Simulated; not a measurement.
C3H10OSi3: results and run times by method

C3H10OSi3 (SMILES C#C[SiH2][SiH2][SiH2]OC) has 17 atoms, and is taken here as neutral and with spin multiplicity 1. A run at the CCSD(T)/def2-SVP level (160 basis functions) needed 2.8 min, on 2 threads of an AMD EPYC (Zen 3).

Neighbour distances include: Si–Si 2.34 to 2.35 Å, Si–O 1.67 Å, Si–C 1.84 Å, C–O 1.40 Å. Single points, run with an electronic-structure code. Each one ran with 2 threads of an AMD EPYC (Zen 3).

Method   Basis                       Energy (hartree)  Correlation energy (hartree)  Wall time  Notes
MP2      def2-TZVPP (390 functions)  −1062.25015       −1.08219                      86 s       19 frozen orbitals
CCSD(T)  def2-SVP (160 functions)    −1061.62022       −0.98783                      2.8 min    19 frozen orbitals

No ratio is drawn from the two times, since the runs differ in settings.

Another geometry was used too. Neighbour distances include: Si–Si 2.29 to 2.32 Å, Si–O 1.63 Å, Si–C 1.85 Å, C–O 1.39 Å. Single point, computed with an electronic-structure code. Settings: def2-SVP (160 functions); no search from other starts. r²SCAN-D4 took 13 s on 2 threads of an AMD EPYC (Zen 3). Result: energy −1063.37064 hartree, HOMO–LUMO gap 5.48 eV.

The CCSD(T)/def2-SVP run was launched with:
    dft run input.yaml --threads 2 --pin off --max-ram 5220MiB --events-out events.jsonl --progress --plain --runs-dir runs

Each time is the wall time of a single run on a shared host, where other jobs can slow it. The program was a development build of December 2026, and later builds may differ in speed. Unless noted, its times include a search for a lower state from other starts. The results hold for the settings shown, and need not be converged.
